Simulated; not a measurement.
# CHBClLi at 2 levels of theory: results, times and hardware

CHBClLi has 5 atoms, and is taken here as neutral and with spin multiplicity 1. A run at the CCSD(T)/def2-TZVPP level (137 basis functions) finished in 36 s, on 1 thread of an Intel Xeon at 2.5 GHz (Skylake/Cascade Lake). Every run below took under a minute.

Neighbour distances include: C–Cl 1.70 Å, Li–Cl 2.47 Å, B–C 1.33 Å, Li–C 1.97 Å. Single points, computed with an electronic-structure code. Hardware for each run: 1 thread of an Intel Xeon at 2.5 GHz (Skylake/Cascade Lake).

| Method | Basis | Energy (hartree) | Correlation energy (hartree) | HOMO–LUMO gap (eV) | Dipole (D) | Wall time | Notes |
| --- | --- | --- | --- | --- | --- | --- | --- |
| PBE0 | def2-TZVPD (146 functions) | −530.99723 | – | 4.19 | 5.97 | 9.6 s | also forces |
| CCSD(T) | def2-TZVPP (137 functions) | −530.59208 | −0.54914 | – | – | 36 s | 7 frozen orbitals |

No ratio is drawn from the two times, since the runs differ in settings.

The CCSD(T)/def2-TZVPP run was launched with `dft run input.yaml --threads 1 --pin off --max-ram 2610MiB --events-out events.jsonl --progress --plain --runs-dir runs`.

Times are wall-clock times, each measured once on a host shared with other jobs, which makes it rough. The times of the program are those of a development build of December 2026. Unless noted, its times include a search for a lower state from other starts. The results hold for the settings shown, and need not be converged.
